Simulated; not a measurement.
# How long does HSE06 take for Ga12O16?

The system is a supercell of composition Ga12O16. A run at the HSE06 level (28 atoms, 1×1×1 shifted k mesh) finished in 9.5 s, on one NVIDIA H100 GPU and 2 threads of an AMD EPYC 7R13 (Zen 3), building on an earlier run.

Cell: 28 atoms, edges of 9.250, 5.877 and 6.416 Å, angles of 103.3°, 103.9° and 90°, 11.75 Å³ per atom. Single points with forces, run with an electronic-structure code. Settings: a 1×1×1 shifted k mesh; no spin polarisation. Hardware for each run: one NVIDIA H100 GPU and 2 threads of an AMD EPYC 7R13 (Zen 3).
- PBE (plane waves to 550 eV with PAW (an earlier set)): 4.1 s; gap 2.01 eV, largest force 0.028 eV/Å
- r²SCAN (plane waves to 500 eV with PAW (an earlier set)): 5.7 s; gap 2.38 eV, largest force 0.416 eV/Å
- HSE06 (plane waves to 420 eV with PAW (an earlier set); started from an earlier run; also populations and analysis of states): 9.5 s; gap 3.14 eV, largest force 0.423 eV/Å

No ratio to PBE is drawn for r²SCAN or HSE06, since the runs differ in settings. At one k point in this cell, the results of HSE06 may be off.

Each time is the wall time of a single run on a shared host, where other jobs can slow it. Other jobs may have used the GPU too. The program was a development build of December 2026, and later builds may differ in speed. Gaps lie between the cell's highest filled and lowest empty level on the k mesh. The 1×1×1 mesh is coarse, and a denser one would cost more. Results belong to these settings; their convergence is not shown here.
